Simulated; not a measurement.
# Ru3 at 8 levels of theory: results, times and hardware

Ru3 has 3 atoms, and is taken here as neutral and with spin multiplicity 3, which need not be its ground state. A run at the RPA@PBE/def2-TZVP level (120 basis functions) took 21 s, on 4 threads of an Arm Neoverse V2, building on an earlier run. Every run below took under five minutes.

Neighbour distances: Ru–Ru 2.19 to 2.50 Å. Single points, run with an electronic-structure code. Settings: def2-TZVP (120 functions); unrestricted; no search from other starts; core potential; started from an earlier run. Each one ran with 4 threads of an Arm Neoverse V2.

| Method | Energy (hartree) | Correlation energy (hartree) | Wall time | Notes |
| --- | --- | --- | --- | --- |
| PBE-D4 | −284.71437 | – | 15 s |  |
| revPBE-D4 | −284.82547 | – | 7.0 s |  |
| r²SCAN-D4 | −284.72656 | – | 19 s |  |
| HF | −282.25768 | – | 7.5 s |  |
| BHLYP-D4 | −284.19807 | – | 55 s |  |
| LC-ωPBE | −284.54729 | – | 38 s |  |
| ωB97M-V | −284.27482 | – | 2.6 min |  |
| RPA@PBE | −284.02327 | −2.06202 | 21 s | no frozen orbitals |

No ratio to PBE-D4 is drawn for the higher levels, because of a start from an earlier run. ⟨S²⟩ of the unrestricted determinant reaches 5.65, against 2.00 for a pure spin state.

The RPA@PBE run was launched with `dft run in.yaml --threads 4 --pin off --events-out ev --progress --plain --max-ram 3916MiB`.

Times are wall-clock times, each measured once on a host shared with other jobs, which makes it rough. The times of the program are those of a development build of December 2026. Results belong to these settings; their convergence is not shown here.
